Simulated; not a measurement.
Timings for Ga6P5H18: PBE, RPA@PBE and more

Ga6P5H18 has 29 atoms, and is taken here with a charge of −1 and with spin multiplicity 1. A run at the RPA@PBE/def2-TZVP level (581 basis functions) finished in 15 s, on one NVIDIA H100 GPU and 2 threads of an AMD EPYC 7R13 (Zen 3), building on an earlier run. Every run below took under a minute.

Neighbour distances: Ga–P 2.36 to 2.46 Å, Ga–H 1.58 to 1.60 Å, P–H 1.43 Å. Single points, computed with an electronic-structure code. Settings: no search from other starts. Hardware for each run: one NVIDIA H100 GPU and 2 threads of an AMD EPYC 7R13 (Zen 3).

Method     Basis                      Energy (hartree)  Correlation energy (hartree)  HOMO–LUMO gap (eV)  Wall time  Notes
PBE-D4     def2-TZVP (581 functions)  −13264.52798      –                             4.24                13 s       density fitting; started from an earlier run
r²SCAN-D4  def2-TZVP (581 functions)  −13266.88420      –                             4.63                14 s       density fitting; started from an earlier run
HF         6-31G (263 functions)      −13251.63436      –                             11.36               13 s
B3LYP-D4   6-31G (263 functions)      −13265.19414      –                             5.95                11 s
BHLYP-D4   def2-TZVP (581 functions)  −13266.94890      –                             7.80                9.5 s      density fitting; started from an earlier run
PBE0-D4    def2-TZVP (581 functions)  −13264.93517      –                             6.03                15 s       density fitting; started from an earlier run; also forces
PBE-QIDH   def2-TZVP (581 functions)  −13262.41347      –                             –                   13 s       79 frozen orbitals; density fitting; started from an earlier run
MP2        def2-TZVP (581 functions)  −13256.14855      −2.20810                      –                   14 s       79 frozen orbitals; started from an earlier run
RPA@PBE    def2-TZVP (581 functions)  −13257.33263      −3.66364                      –                   15 s       79 frozen orbitals; started from an earlier run

No ratio to PBE-D4/def2-TZVP is drawn for the higher levels, because of different settings or a start from an earlier run.

The RPA@PBE/def2-TZVP run was launched with:
    dft run in.yaml --threads 2 --pin off --events-out ev --progress --plain --max-ram 32768MiB --backend cuda --devices 0, --max-vram 18GiB

Each time is the wall time of a single run on a host shared with other jobs, which makes it rough. Other jobs may have used the GPU too. The program was a development build of December 2026, and later builds may differ in speed. The results hold for the settings shown, and need not be converged.
